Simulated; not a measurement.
# What PBE and r²SCAN cost for TiC

The system is a crystal of composition TiC. A relaxation of cell and atoms at the r²SCAN level (4 atoms, 6×6×4 k mesh) finished in 2.1 min, on 1 thread of an Arm Neoverse V1.

Starting cell: 4 atoms, space group P6_3mc, edges of 3.574, 3.574 and 5.867 Å, angles of 90°, 90° and 120°, 16.23 Å³ per atom. Relaxation of cell and atoms, computed with an electronic-structure code. Settings: plane waves to 500 eV with PAW; a 6×6×4 k mesh; no spin polarisation. r²SCAN took 2.1 min on 1 thread of an Arm Neoverse V1. Result: relaxed volume 12.07 Å³/atom, no gap.

Starting cell: 8 atoms, space group P6_3mc, edges of 3.556, 3.556 and 8.682 Å, angles of 90°, 90° and 120°, 11.88 Å³ per atom. Relaxation of cell and atoms, computed with an electronic-structure code. Settings: plane waves to 420 eV with PAW; a 12×12×6 k mesh; no spin polarisation. PBE took 4.2 min on 1 thread of an Intel Xeon at 2.5 GHz (Skylake/Cascade Lake). Result: relaxed volume 11.92 Å³/atom, no gap.

The r²SCAN run was launched with `dft run input.yaml --threads 1 --pin off --max-ram 2560MiB --backend cpu --events-out ev --progress --plain --runs-dir out`.

Each time is the wall time of a single run on a shared host, where other jobs can slow it. The times of the program are those of a development build of December 2026. Results belong to these settings; their convergence is not shown here.
